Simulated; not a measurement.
# PbH at 2 levels of theory: results, times and hardware

The system is a crystal of composition PbH. A relaxation of cell and atoms at the r²SCAN level (4 atoms, 6×6×4 k mesh) took 79 s, on 1 thread of an Arm Neoverse V1. Every run below took under five minutes.

Starting cell: 4 atoms, space group P4_2/mmc, edges of 2.946, 2.946 and 4.526 Å, angles of 90°, 9.82 Å³ per atom. Relaxation of cell and atoms, computed with an electronic-structure code. Settings: plane waves to 500 eV with PAW; a 6×6×4 k mesh; no spin polarisation. r²SCAN took 79 s on 1 thread of an Arm Neoverse V1. Result: relaxed volume 19.53 Å³/atom, no gap.

Starting cell: 4 atoms, space group P4_2/mmc, edges of 3.624, 3.624 and 5.756 Å, angles of 90°, 18.90 Å³ per atom. Relaxation of cell and atoms, computed with an electronic-structure code. Settings: plane waves to 420 eV with PAW; a 12×12×8 k mesh; no spin polarisation. PBEsol took 55 s on 1 thread of an Arm Neoverse V2. Result: relaxed volume 18.78 Å³/atom, no gap.

The r²SCAN run was launched with `dft run input.yaml --threads 1 --pin off --max-ram 2560MiB --backend cpu --events-out ev --progress --plain --runs-dir out`.

Each time is the wall time of a single run on a host shared with other jobs, which makes it rough. The program was a development build of December 2026, and later builds may differ in speed. Results belong to these settings; their convergence is not shown here.
